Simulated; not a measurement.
# How long does CCSDT(Q) take for GePH5?

GePH5 has 7 atoms, and is taken here as neutral and with spin multiplicity 1. A run at the CCSDT(Q)/cc-pVDZ level (70 basis functions) needed 73 s, on 1 thread of an Intel Xeon at 2.5 GHz. Every run below took under five minutes.

Neighbour distances: Ge–P 2.32 Å, Ge–H 1.54 Å, P–H 1.42 Å. Single points, computed with an electronic-structure code. Settings: cc-pVDZ (70 functions). Each run used 1 thread of an Intel Xeon at 2.5 GHz.

| Method | Energy (hartree) | Correlation energy (hartree) | HOMO–LUMO gap (eV) | Wall time | Notes |
| --- | --- | --- | --- | --- | --- |
| PBE | −2420.82813 | – | 5.90 | 3.0 s |  |
| revPBE | −2421.09123 | – | – | 4.2 s |  |
| r²SCAN | −2421.27629 | – | – | 6.0 s |  |
| HF | −2418.97537 | – | 13.70 | 8.6 s |  |
| B3LYP | −2421.38691 | – | – | 7.5 s |  |
| PBE0 | −2420.92263 | – | 7.90 | 5.0 s |  |
| ωB97M-V | −2421.15776 | – | 11.85 | 17 s |  |
| B2PLYP | −2420.75187 | – | – | 7.5 s | 19 frozen orbitals |
| MP2 | −2419.20436 | −0.22899 | – | 4.4 s | 19 frozen orbitals |
| RPA@PBE | −2419.39644 | −0.45220 | – | 6.5 s | 19 frozen orbitals |
| MRCISD+Q(8,8) | −2419.25767 | – | – | 78 s | frozen core |
| SC-NEVPT2(8,8) | −2419.20715 | – | – | 65 s | frozen core |
| CCSD(T) | −2419.25798 | −0.28261 | – | 6.5 s | 19 frozen orbitals |
| BCCD(T) | −2419.25802 | −0.28265 | – | 7.0 s | 19 frozen orbitals |
| CCSDT(Q) | −2419.25943 | −0.28406 | – | 73 s | 19 frozen orbitals |

With matching settings and hardware, B2PLYP took about 2.5 times as long as PBE, SC-NEVPT2(8,8) about 21 times and CCSDT(Q) about 24 times. No ratio to PBE is drawn for some of the others, because of possibly different loads on the hosts. CCSDT(Q) lies 1.45 millihartree below CCSD(T). A busy host probably lengthened several of these runs.

The CCSDT(Q) run was launched with `dft run in.yaml --threads 1 --pin off --events-out ev --progress --plain --max-ram 2393MiB`.

Times are wall-clock times, each measured once on a host shared with other jobs, which makes it rough. The times of the program are those of a development build of December 2026. Unless noted, its times include a search for a lower state from other starts. The results hold for the settings shown, and need not be converged.
